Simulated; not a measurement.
# Timings for Ba2O2: PBE, CCSD(T) and more

Ba2O2 has 4 atoms, and is taken here with a charge of +1 and with spin multiplicity 2. A run at the CCSD(T)/def2-TZVPP level (142 basis functions) took 2.1 min, on 4 threads of an Arm Neoverse V1, building on an earlier run.

Neighbour distances: Ba–Ba 3.46 Å, Ba–O 2.24 Å. Single points, computed with an electronic-structure code. Settings: unrestricted; no search from other starts; core potential; started from an earlier run. Hardware for each run: 4 threads of an Arm Neoverse V1.
- PBE-D4 (def2-TZVP, 142 functions): 34 s; energy −201.29946 hartree
- r²SCAN-D4 (def2-TZVP, 142 functions): 51 s; energy −201.35702 hartree
- PBE0-D4 (def2-TZVP, 142 functions): 8.5 s; energy −201.23461 hartree
- CCSD(T) (def2-TZVPP, 142 functions; 2 frozen orbitals): 2.1 min; energy −200.77304 hartree, correlation energy −0.83659 hartree

No ratio to PBE-D4/def2-TZVP is drawn for r²SCAN-D4/def2-TZVP, PBE0-D4/def2-TZVP or CCSD(T)/def2-TZVPP, because of different settings or a start from an earlier run.

The CCSD(T)/def2-TZVPP run was launched with `dft run in.yaml --threads 4 --pin off --events-out ev --progress --plain --max-ram 3916MiB`.

Each time is the wall time of a single run on a shared host, where other jobs can slow it. The program was a development build of December 2026, and later builds may differ in speed. The results hold for the settings shown, and need not be converged.
